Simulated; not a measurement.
# CaSn2N2 at 3 levels of theory: results, times and hardware

The system is a crystal of composition CaSn2N2. A run at the HSE06 level (5 atoms, 6×6×4 k mesh) finished in 24 min, on 1 thread of an Intel Xeon at 2.7 GHz.

Cell: 5 atoms, space group P-3m1, edges of 3.391, 3.391 and 9.238 Å, angles of 90°, 90° and 120°, 18.40 Å³ per atom. Single points, computed with an electronic-structure code. Settings: no spin polarisation. Each one ran with 1 thread of an Intel Xeon at 2.7 GHz.
- PBE (plane waves to 420 eV with PAW; 12×12×4 mesh; started from an earlier run; also analysis of states): 14 s; gap 1.12 eV
- r²SCAN (plane waves to 500 eV with PAW; 12×12×4 mesh; also forces and stress): 21 s; gap 1.40 eV, pressure −2.3 GPa, largest force 0.370 eV/Å
- HSE06 (plane waves to 420 eV with PAW; 6×6×4 mesh; also forces, stress, bands on a path, DOS, populations and fields on a grid): 24 min; gap 1.80 eV, pressure −3.0 GPa, largest force 0.475 eV/Å

No ratio to PBE is drawn for r²SCAN or HSE06, since the runs differ in settings.

The HSE06 run was launched with `dft run input.yaml --threads 1 --pin off --max-ram 2560MiB --backend cpu --events-out ev --progress --plain --runs-dir out`.

Each time is the wall time of a single run on a shared host, where other jobs can slow it. The program was a development build of December 2026, and later builds may differ in speed. Gaps are read on the k mesh, which can miss the band edges. The results hold for the settings shown, and need not be converged.
